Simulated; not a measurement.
# The cost of calculations on Rb2SnF6

The system is a crystal of composition Rb2SnF6. A run at the r²SCAN level (9 atoms, 6×6×6 k mesh) needed 87 s, on 2 threads of an Intel Xeon at 2.5 GHz (Skylake/Cascade Lake). Every run below took under five minutes.

Cell: 9 atoms, space group Fm-3m, edges of 6.156 Å, angles of 60°, 18.33 Å³ per atom. Single points with forces and stress, computed with an electronic-structure code. Settings: no spin polarisation.
- LDA (plane waves to 500 eV with PAW; 6×6×6 mesh; also Bader charges and fields on a grid): 82 s on 2 threads of an Intel Xeon at 2.5 GHz (Skylake/Cascade Lake); gap 5.47 eV, pressure −2.7 GPa, largest force 0.264 eV/Å
- PBE (plane waves to 420 eV with PAW; 4×4×4 mesh): 4.1 s on 1 thread of an Arm Neoverse V1; gap 5.73 eV, pressure 3.0 GPa, largest force 0.331 eV/Å
- r²SCAN (plane waves to 500 eV with PAW; 6×6×6 mesh; also Bader charges and fields on a grid): 87 s on 2 threads of an Intel Xeon at 2.5 GHz (Skylake/Cascade Lake); gap 6.57 eV, pressure −0.4 GPa, largest force 0.149 eV/Å

No ratio to PBE is drawn for r²SCAN, since the runs differ in hardware and settings. From LDA to r²SCAN the gap goes from 5.47 to 6.57 eV.

The r²SCAN run was launched with `dft run input.yaml --threads 2 --pin off --max-ram 4096MiB --backend cpu --events-out ev --progress --plain --runs-dir out`.

Times are wall-clock times, each measured once on a shared host, where other jobs can slow it. The times of the program are those of a development build of December 2026. Gaps are read on the k mesh, which can miss the band edges. The results hold for the settings shown, and need not be converged.
